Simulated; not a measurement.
# Timings for B8N8H22: PBE and PBE0

B8N8H22 has 38 atoms, and is taken here as neutral and with spin multiplicity 3, which need not be its ground state. A run at the PBE0-D4/def2-TZVP level (628 basis functions) needed 21 s, on one NVIDIA H100 GPU and 2 threads of an AMD EPYC 7R13 (Zen 3).

Neighbour distances: B–N 1.56 to 1.61 Å, N–H 1.03 Å, B–H 1.23 to 1.24 Å. Single points, run with an electronic-structure code. Settings: def2-TZVP (628 functions); unrestricted; no search from other starts; density fitting. Each one ran with one NVIDIA H100 GPU and 2 threads of an AMD EPYC 7R13 (Zen 3).
- PBE-D4 (started from an earlier run): 15 s; energy −649.82066 hartree
- PBE0-D4: 21 s; energy −649.88568 hartree

No ratio is drawn from the two times, since the runs differ in settings.

The PBE0-D4 run was launched with `dft run in.yaml --threads 2 --pin off --events-out ev --progress --plain --max-ram 32768MiB --backend cuda --devices 0, --max-vram 18GiB`.

Each time is the wall time of a single run on a shared host, where other jobs can slow it. Other jobs may have used the GPU too. The program was a development build of December 2026, and later builds may differ in speed. The results hold for the settings shown, and need not be converged.
